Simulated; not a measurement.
# AlSiNH3 at 3 levels of theory: results, times and hardware

AlSiNH3 (SMILES [NH+]1=[SiH][AlH]1) has 6 atoms, and is taken here with a charge of +1 and with spin multiplicity 1. A run at the CCSD(T)/def2-TZVPP level (157 basis functions) took 46 s, on 1 thread of an AMD EPYC (Zen 3).

Neighbour distances include: Al–Si 2.42 Å, Si–N 1.76 Å, Al–N 1.82 Å, Si–H 1.48 Å. Single points, computed with an electronic-structure code. Each run used 1 thread of an AMD EPYC (Zen 3).
- r²SCAN-D4 (def2-SVP, 65 functions; no search from other starts): 4.5 s; energy −587.90462 hartree, HOMO–LUMO gap 3.90 eV
- HF (STO-3G, 26 functions): 0.78 s; energy −579.92668 hartree

No ratio is drawn from the two times, since the runs differ in settings.

Another geometry was used too. Neighbour distances include: Al–Si 2.33 Å, Si–N 1.71 Å, Al–N 1.83 Å, Si–H 1.49 Å. Single point, computed with an electronic-structure code. Settings: def2-TZVPP (157 functions). CCSD(T) (11 frozen orbitals) took 46 s on 1 thread of an AMD EPYC (Zen 3). Result: energy −587.25614 hartree, correlation energy −0.41697 hartree.

The CCSD(T)/def2-TZVPP run was launched with `dft run input.yaml --threads 1 --pin off --max-ram 2610MiB --events-out events.jsonl --progress --plain --runs-dir runs`.

Times are wall-clock times, each measured once on a shared host, where other jobs can slow it. The program was a development build of December 2026, and later builds may differ in speed. Unless noted, its times include a search for a lower state from other starts. The results hold for the settings shown, and need not be converged.
